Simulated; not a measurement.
# The cost of calculations on C3H4ClFO

C3H4ClFO (SMILES FC1OCC1Cl) has 10 atoms, and is taken here as neutral and with spin multiplicity 1. A run at the CCSD(T)/def2-SVP level (108 basis functions) finished in 13 s, on 2 threads of an Arm Neoverse V2. Every run below took under a minute.

Neighbour distances include: C–Cl 1.78 Å, C–F 1.37 Å, C–O 1.42 to 1.45 Å, C–C 1.54 Å. Single points, computed with an electronic-structure code. Each one ran with 2 threads of an Arm Neoverse V2.

| Method | Basis | Energy (hartree) | Correlation energy (hartree) | Wall time | Notes |
| --- | --- | --- | --- | --- | --- |
| MP2 | def2-TZVPP (253 functions) | −750.98564 | −1.16246 | 6.3 s | 10 frozen orbitals |
| CCSD(T) | def2-SVP (108 functions) | −750.28925 | −0.97336 | 13 s | 10 frozen orbitals |

No ratio is drawn from the two times, since the runs differ in settings.

Another geometry was used too. Neighbour distances include: C–Cl 1.76 Å, C–F 1.36 Å, C–O 1.39 to 1.44 Å, C–C 1.53 to 1.54 Å. Single point, run with an electronic-structure code. Settings: def2-SVP (108 functions); no search from other starts. r²SCAN-D4 took 1.8 s on 2 threads of an Arm Neoverse V2. Result: energy −751.40885 hartree, HOMO–LUMO gap 7.32 eV.

The CCSD(T)/def2-SVP run was launched with `dft run input.yaml --threads 2 --pin off --max-ram 5220MiB --events-out events.jsonl --progress --plain --runs-dir runs`.

Each time is the wall time of a single run on a host shared with other jobs, which makes it rough. The times of the program are those of a development build of December 2026. Unless noted, its times include a search for a lower state from other starts. Results belong to these settings; their convergence is not shown here.
